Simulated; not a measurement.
# Timings for Ge2SiH: PBE, CCSDT(Q) and more

Ge2SiH has 4 atoms, and is taken here as neutral and with spin multiplicity 4, which need not be its ground state. A run at the CCSDT(Q)/cc-pVDZ level (77 basis functions) finished in 4.0 min, on 1 thread of an Arm Neoverse V1.

Neighbour distances: Ge–Ge 2.40 Å, Ge–Si 2.33 Å, Si–H 1.54 Å. Single points, run with an electronic-structure code. Settings: unrestricted. Hardware for each run: 1 thread of an Arm Neoverse V1.

| Method | Basis | Energy (hartree) | Correlation energy (hartree) | Wall time | Notes |
| --- | --- | --- | --- | --- | --- |
| PBE | cc-pVDZ (77 functions) | −4443.16450 | – | 13 s |  |
| B97M-V | cc-pVDZ (77 functions) | −4443.06782 | – | 44 s |  |
| r²SCAN | cc-pVDZ (77 functions) | −4443.88376 | – | 32 s |  |
| HF | cc-pVDZ (77 functions) | −4440.09217 | – | 19 s |  |
| B3LYP | cc-pVDZ (77 functions) | −4444.04243 | – | 14 s |  |
| PBE0 | cc-pVDZ (77 functions) | −4443.28804 | – | 13 s |  |
| ωB97M-V | cc-pVDZ (77 functions) | −4443.67505 | – | 55 s |  |
| B2PLYP | cc-pVDZ (77 functions) | −4442.96557 | – | 13 s | 33 frozen orbitals |
| MP2 | 6-31G (73 functions) | −4439.53600 | −0.11038 | 14 s | 33 frozen orbitals; also forces |
| RPA@PBE | cc-pVDZ (77 functions) | −4440.46197 | −0.41937 | 20 s | 33 frozen orbitals |
| CCSD(T) | cc-pVDZ (77 functions) | −4440.35303 | −0.26086 | 51 s | 33 frozen orbitals |
| CCSDT(Q) | cc-pVDZ (77 functions) | −4440.35707 | −0.26490 | 4.0 min | 33 frozen orbitals |

No ratio to PBE/cc-pVDZ is drawn for the higher levels, because of different settings or searches for a lower state. CCSDT(Q)/cc-pVDZ lies 4.04 millihartree below CCSD(T)/cc-pVDZ.

The CCSDT(Q)/cc-pVDZ run was launched with `dft run in.yaml --threads 1 --pin off --events-out ev --progress --plain --max-ram 2393MiB`.

Each time is the wall time of a single run on a host shared with other jobs, which makes it rough. The times of the program are those of a development build of December 2026. Unless noted, its times include a search for a lower state from other starts. The results hold for the settings shown, and need not be converged.
